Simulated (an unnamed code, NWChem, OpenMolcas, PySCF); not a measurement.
# C2H5FOSi at 17 levels of theory: results, times and hardware

C2H5FOSi has 10 atoms, and is taken here as neutral and with spin multiplicity 1. A run at the CCSD(T)/def2-TZVPP level (236 basis functions) took 29 s in the unnamed code, on 4 threads of an Intel Xeon 6975P-C (Granite Rapids).

Neighbour distances include: Si–O 1.67 Å, Si–C 1.90 to 2.29 Å, C–F 1.38 Å, C–O 1.45 Å. Single points, computed with the unnamed code. Each one ran with 4 threads of an Intel Xeon 6975P-C (Granite Rapids).

| Method | Basis | Energy (hartree) | Correlation energy (hartree) | HOMO–LUMO gap (eV) | Dipole (D) | Wall time | Notes |
| --- | --- | --- | --- | --- | --- | --- | --- |
| LDA | def2-TZVPP (236 functions) | −540.82378 | – | 5.12 | – | 0.65 s |  |
| BLYP-D4 | def2-TZVPP (236 functions) | −543.84157 | – | 5.31 | – | 0.90 s |  |
| B97M-V | def2-TZVPP (236 functions) | −543.75622 | – | 5.91 | – | 3.5 s |  |
| r²SCAN-D4 | def2-TZVPP (236 functions) | −543.73783 | – | 5.95 | 1.14 | 1.9 s | also forces |
| CAM-B3LYP-D4 | def2-TZVPP (236 functions) | −543.81315 | – | 10.04 | – | 1.6 s |  |
| HSE06-D4 | def2-TZVPP (236 functions) | −543.48343 | – | 6.85 | – | 1.4 s |  |
| PBE0-D4 | def2-TZVPP (236 functions) | −543.50235 | – | 7.63 | – | 1.4 s |  |
| PBE-QIDH | def2-TZVPP (236 functions) | −543.37757 | – | – | – | 2.6 s | 9 frozen orbitals |
| MP2 | def2-QZVPP (448 functions) | −543.01845 | −1.00503 | – | – | 10 s | 9 frozen orbitals |
| RPA@PBE | def2-TZVPP (236 functions) | −543.42534 | −1.49664 | – | – | 2.5 s | 9 frozen orbitals |
| CCSD(T) | def2-TZVPP (236 functions) | −542.99255 | −0.99983 | – | – | 29 s | 9 frozen orbitals |

With matching settings and hardware, PBE-QIDH/def2-TZVPP took about 0.73 times as long as B97M-V/def2-TZVPP, RPA@PBE/def2-TZVPP about 0.71 times and CCSD(T)/def2-TZVPP about 8.1 times. A ratio under one can come from fewer iterations or a quieter host. No ratio to B97M-V/def2-TZVPP is drawn for MP2/def2-QZVPP, since the runs differ in settings.

Another geometry was used too. Neighbour distances include: Si–O 1.67 Å, Si–C 1.90 to 2.29 Å, C–F 1.38 Å, C–O 1.44 Å. Single points, run with PySCF 2.14.0. Settings: def2-SVP (99 functions).

| Method | Energy (hartree) | Correlation energy (hartree) | HOMO–LUMO gap (eV) | Dipole (D) | Hardware | Notes |
| --- | --- | --- | --- | --- | --- | --- |
| PBE | −543.04590 | – | 5.47 | 1.11 | 1 thread, Intel Xeon at 2.7 GHz |  |
| r²SCAN | −543.32023 | – | 6.15 | 1.19 | 1 thread, Intel Xeon at 2.7 GHz |  |
| PBE0 | −543.08715 | – | 7.94 | 1.22 | 1 thread, Intel Xeon at 2.7 GHz |  |
| B2PLYP | −543.11694 | – | – | – | 1 thread, Arm Neoverse V2 | 9 frozen orbitals |
| CCSD(T) | −542.36681 | −0.79202 | – | – | 1 thread, Intel Xeon at 2.7 GHz | 9 frozen orbitals |

The geometry is the same as just above. Single points, computed with OpenMolcas 26.06. Settings: def2-SVP (99 functions). Hardware for each run: 1 thread of an Intel Xeon Platinum 8259CL (Cascade Lake).

| Method | Energy (hartree) | Correlation energy (hartree) | HOMO–LUMO gap (eV) | Dipole (D) | Notes |
| --- | --- | --- | --- | --- | --- |
| PBE | −543.04590 | – | 5.47 | 1.11 | also forces |
| r²SCAN | −543.32024 | – | 6.15 | 1.19 | also forces |
| HF | −541.57479 | – | 15.02 | 1.48 | also forces |
| B3LYP | −543.49621 | – | 7.48 | 1.20 | also forces |
| B2PLYP | −543.11694 | – | – | – | 9 frozen orbitals |
| MP2 | −542.30392 | −0.72913 | – | – | 9 frozen orbitals |
| CCSD(T) | −542.36681 | −0.79202 | – | – | 9 frozen orbitals; Cholesky decomposition |

The geometry is the same as just above. Single points, run with NWChem 7.3.0.

| Method | Basis | Energy (hartree) | Correlation energy (hartree) | HOMO–LUMO gap (eV) | Dipole (D) | Hardware | Notes |
| --- | --- | --- | --- | --- | --- | --- | --- |
| PBE | def2-SVP (99 functions) | −543.04590 | – | 5.47 | 1.11 | 1 thread, Intel Xeon Platinum 8259CL (Cascade Lake) | also forces |
| HF | def2-SVP (99 functions) | −541.57479 | – | – | – | 1 thread, Intel Xeon Platinum 8259CL (Cascade Lake) | also forces |
| PBE0 | def2-SVP (99 functions) | −543.08715 | – | 7.94 | 1.22 | 1 thread, Intel Xeon Platinum 8259CL (Cascade Lake) | also forces |
| B2PLYP | 3-21G (59 functions) | −540.38028 | – | – | – | 1 thread, Intel Xeon 6975P-C (Granite Rapids) | 9 frozen orbitals |
| MP2 | def2-SVP (99 functions) | −542.30392 | −0.72913 | – | – | 1 thread, Intel Xeon Platinum 8259CL (Cascade Lake) | 9 frozen orbitals; also forces |
| CCSD(T) | def2-SVP (99 functions) | −542.36681 | −0.79202 | – | – | 1 thread, Intel Xeon Platinum 8259CL (Cascade Lake) | 9 frozen orbitals |

At the same numerical settings on the same kind of machine, PBE0/def2-SVP took about as long as PBE/def2-SVP. No ratio to PBE/def2-SVP is drawn for B2PLYP/3-21G, MP2/def2-SVP or CCSD(T)/def2-SVP, since the runs differ in hardware or settings. MP2/def2-SVP gives 92 % of the correlation energy of CCSD(T)/def2-SVP.

The CCSD(T)/def2-TZVPP run was launched with `dft run in.yaml --threads 4 --pin off --events-out ev --progress --plain --max-ram 10444MiB`.

Times are wall-clock times, each measured once on a host shared with other jobs, which makes it rough. The unnamed code was a development build of December 2026, and later builds may differ in speed. Unless noted, its times include a search for a lower state from other starts. The results hold for the settings shown, and need not be converged.
